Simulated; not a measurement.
# How long does r²SCAN take for C2H2GaN?

C2H2GaN (SMILES C=[C]1[N-][Ga+]1) has 6 atoms, and is taken here as neutral and with spin multiplicity 1. A run at the r²SCAN-D4/def2-SVP level (84 basis functions) needed 1.4 s, on 2 threads of an Arm Neoverse V1.

Neighbour distances include: Ga–N 2.22 Å, Ga–C 2.28 Å, C–N 1.19 Å, C–C 1.36 Å. Single points, run with an electronic-structure code. Each run used 2 threads of an Arm Neoverse V1.

| Method | Basis | Energy (hartree) | Wall time | Notes |
| --- | --- | --- | --- | --- |
| r²SCAN-D4 | def2-SVP (84 functions) | −2056.55697 | 1.4 s | no search from other starts |
| HF | STO-3G (35 functions) | −2030.45837 | 0.65 s |  |

No cost ratio is given, since the runs differ in settings.

The r²SCAN-D4/def2-SVP run was launched with `dft run input.yaml --threads 2 --pin off --max-ram 4350MiB --events-out events.jsonl --progress --plain --runs-dir runs`.

Times are wall-clock times, each measured once on a shared host, where other jobs can slow it. The times of the program are those of a development build of December 2026. Unless noted, its times include a search for a lower state from other starts. The results hold for the settings shown, and need not be converged.
